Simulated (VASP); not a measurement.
# Be2Cd4Te at 2 levels of theory: results, times and hardware

The system is a crystal of composition Be2Cd4Te. A run at the r²SCAN level (7 atoms, 12×12×4 k mesh) took 19 min in VASP, with 1 MPI rank on an AMD EPYC (Zen 5).

Cell: 7 atoms, space group P-6m2, edges of 4.316, 4.316 and 10.578 Å, angles of 90°, 90° and 120°, 24.37 Å³ per atom. Single points with forces and stress, run with VASP 6.6.1. Settings: a 12×12×4 k mesh; no spin polarisation.

| Method | Basis | Gap (eV) | Pressure (GPa) | Largest force (eV/Å) | Wall time | Hardware | Notes |
| --- | --- | --- | --- | --- | --- | --- | --- |
| PBE | PAW (Be, Cd, Te), 600 eV | none | 0.1 | 0.010 | 6.3 min | 1 MPI rank, Intel Xeon | also fields on a grid |
| r²SCAN | PAW (Be, Cd, Te), 660 eV | none | −0.9 | 0.037 | 19 min | 1 MPI rank, AMD EPYC (Zen 5) |  |

No ratio is drawn from the two times, since the runs differ in hardware and settings. The time of r²SCAN includes a first step with PBE, which took 4.3 min.

Each step of the r²SCAN run was launched with `mpirun -np 1 vasp_std > vasp.out`.

Each time is the wall time of a single run on a host shared with other jobs, which makes it rough. The results hold for the settings shown, and need not be converged.
